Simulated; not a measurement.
# Sr3CaN2Cl2 at 4 levels of theory: results, times and hardware

The system is a crystal of composition Sr3CaN2Cl2. A run at the HSE06 level (8 atoms, 4×4×2 k mesh) needed 2.6 min, on 4 threads of an Arm Neoverse V1.

Cell: 8 atoms, space group Cm, edges of 7.280, 7.280 and 6.633 Å, angles of 98.7°, 98.7° and 30.5°, 22.02 Å³ per atom. Single points with forces, stress and bands on a path, computed with an electronic-structure code. Settings: no spin polarisation. Hardware for each run: 4 threads of an Arm Neoverse V1.
- PBE (plane waves to 420 eV with PAW; 8×8×4 mesh): 28 s; gap 1.98 eV, pressure 1.0 GPa, largest force 0.027 eV/Å
- r²SCAN (plane waves to 500 eV with PAW; 8×8×4 mesh): 44 s; gap 2.29 eV, pressure 0.0 GPa, largest force 0.002 eV/Å
- HSE06 (plane waves to 420 eV with PAW; 4×4×2 mesh; also fields on a grid): 2.6 min; gap 3.02 eV, pressure 0.0 GPa, largest force 0.133 eV/Å
- PBE0 (plane waves to 420 eV with PAW; 4×4×2 mesh): 3.0 min; gap 3.74 eV, pressure −0.1 GPa, largest force 0.127 eV/Å

No ratio to PBE is drawn for r²SCAN, HSE06 or PBE0, since the runs differ in settings.

Starting cell: 8 atoms, space group Cm, edges of 7.349, 7.349 and 6.666 Å, angles of 98.6°, 98.6° and 30.3°, 22.46 Å³ per atom. Relaxation of cell and atoms, run with an electronic-structure code. Further output: fields on a grid. Settings: plane waves to 500 eV with PAW; a 6×6×4 k mesh; no spin polarisation. r²SCAN took 2.5 min on 4 threads of an Arm Neoverse V1. Result: relaxed volume 22.02 Å³/atom, gap 2.29 eV.

The HSE06 run was launched with `dft run input.yaml --threads 4 --pin off --max-ram 5529MiB --backend cpu --events-out ev --progress --plain --runs-dir out`.

Each time is the wall time of a single run on a host shared with other jobs, which makes it rough. The times of the program are those of a development build of December 2026. Gaps are read on the k mesh, which can miss the band edges. Results belong to these settings; their convergence is not shown here.
